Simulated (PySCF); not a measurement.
# Timings for C2H2N: LDA, M06-2X and more

C2H2N (SMILES [CH]1C=N1) has 5 atoms, and is taken here as neutral and with spin multiplicity 2. A run at the M06-2X/def2-TZVP level (105 basis functions) needed 10 s in PySCF, on 1 thread of an Intel Xeon Platinum 8259CL (Cascade Lake). Every run below took under a minute.

Neighbour distances: C–N 1.40 to 1.46 Å, C–C 1.30 Å, C–H 1.08 to 1.09 Å. Single points, computed with PySCF 2.14.0 (with in-house routines). Settings: unrestricted; density fitting. Hardware for each run: 1 thread of an Intel Xeon Platinum 8259CL (Cascade Lake).
- LDA (pcseg-1, 52 functions): 2.3 s; energy −130.81668 hartree, dipole 2.78 D
- TPSS-D3(BJ) (pcseg-2, 118 functions): 12 s; energy −132.08622 hartree, dipole 2.63 D
- M06-2X (def2-TZVP, 105 functions): 10 s; energy −132.00102 hartree, dipole 2.68 D

No ratio to LDA/pcseg-1 is drawn for TPSS-D3(BJ)/pcseg-2 or M06-2X/def2-TZVP, since the runs differ in settings.

Each time is the wall time of a single run on a host shared with other jobs, which makes it rough. The results hold for the settings shown, and need not be converged.
